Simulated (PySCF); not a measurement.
# What WP04 and PBE0 cost for C6H12OSi2

C6H12OSi2 (SMILES C#C[Si]1(OC)CCC[SiH2]1) has 21 atoms, and is taken here as neutral and with spin multiplicity 1. An NMR calculation at the PBE0/pcSseg-1 level (227 basis functions) took 96 s in PySCF, on 1 thread of an Arm Neoverse N1. Every run below took under five minutes.

Neighbour distances include: Si–Si 2.35 Å, Si–O 1.67 Å, Si–C 1.84 to 1.91 Å, C–O 1.40 Å. NMR calculations, computed with PySCF 2.14.0 (with in-house routines). Settings: pcSseg-1 (227 functions); density fitting. Hardware for each run: 1 thread of an Arm Neoverse N1.

| Method | Mean C shielding (ppm) | Mean H shielding (ppm) | HOMO–LUMO gap (eV) | Wall time | Notes |
| --- | --- | --- | --- | --- | --- |
| PBE0 | 133.8 | 28.97 | 6.49 | 96 s | also field gradients |
| WP04 | 123.5 | 29.47 | 5.89 | 1.7 min |  |

No cost ratio is given, since the runs differ in settings.

Times are wall-clock times, each measured once on a shared host, where other jobs can slow it. The results hold for the settings shown, and need not be converged.
